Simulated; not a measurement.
Ru2Al5 at 9 levels of theory: results, times and hardware

Ru2Al5 has 7 atoms, and is taken here with a charge of −1 and with spin multiplicity 1. A run at the CCSD(T)/def2-SVPD level (188 basis functions) needed 2.3 min, on 4 threads of an AMD EPYC 9R45 (Zen 5), building on an earlier run. Every run below took under five minutes.

Neighbour distances: Ru–Ru 3.42 Å, Ru–Al 2.33 to 2.48 Å, Al–Al 2.87 to 2.88 Å. Single points, run with an electronic-structure code. Settings: no search from other starts. Each run used 4 threads of an AMD EPYC 9R45 (Zen 5).

Method      Basis                       Energy (hartree)  Correlation energy (hartree)  HOMO–LUMO gap (eV)  Wall time  Notes
PBE-D4      def2-TZVPD (295 functions)  −1401.65215       –                             1.02                3.2 s      core potential; started from an earlier run
B97M-V      def2-TZVPD (295 functions)  −1401.85144       –                             1.06                12 s       core potential; started from an earlier run
r²SCAN-D4   def2-TZVPD (295 functions)  −1402.15589       –                             1.14                7.0 s      core potential; started from an earlier run
HF          STO-3G (99 functions)       −9989.89060       –                             5.83                3.2 s
PBE0-D4     def2-TZVPD (295 functions)  −1401.59825       –                             2.04                10 s       core potential; started from an earlier run; also forces
r²SCANh-D4  def2-TZVPD (295 functions)  −1402.08057       –                             1.54                9.0 s      core potential; started from an earlier run
MP2         def2-TZVPD (295 functions)  −1399.43804       −1.69712                      –                   38 s       25 frozen orbitals; core potential; started from an earlier run
RPA@PBE     def2-TZVPD (295 functions)  −1399.81492       −2.19173                      –                   8.5 s      25 frozen orbitals; core potential; started from an earlier run
CCSD(T)     def2-SVPD (188 functions)   −1398.68497       −1.41042                      –                   2.3 min    25 frozen orbitals; core potential; started from an earlier run

No ratio to PBE-D4/def2-TZVPD is drawn for the higher levels, because of different settings or a start from an earlier run. The highest filled level lies above zero in at least one run, where the extra charge is then held only by the finite basis. The T1 diagnostic reaches 0.094, so coupled cluster is less dependable here than usual.

The CCSD(T)/def2-SVPD run was launched with:
    dft run in.yaml --threads 4 --pin off --events-out ev --progress --plain --max-ram 4787MiB

Each time is the wall time of a single run on a host shared with other jobs, which makes it rough. The times of the program are those of a development build of December 2026. The results hold for the settings shown, and need not be converged.
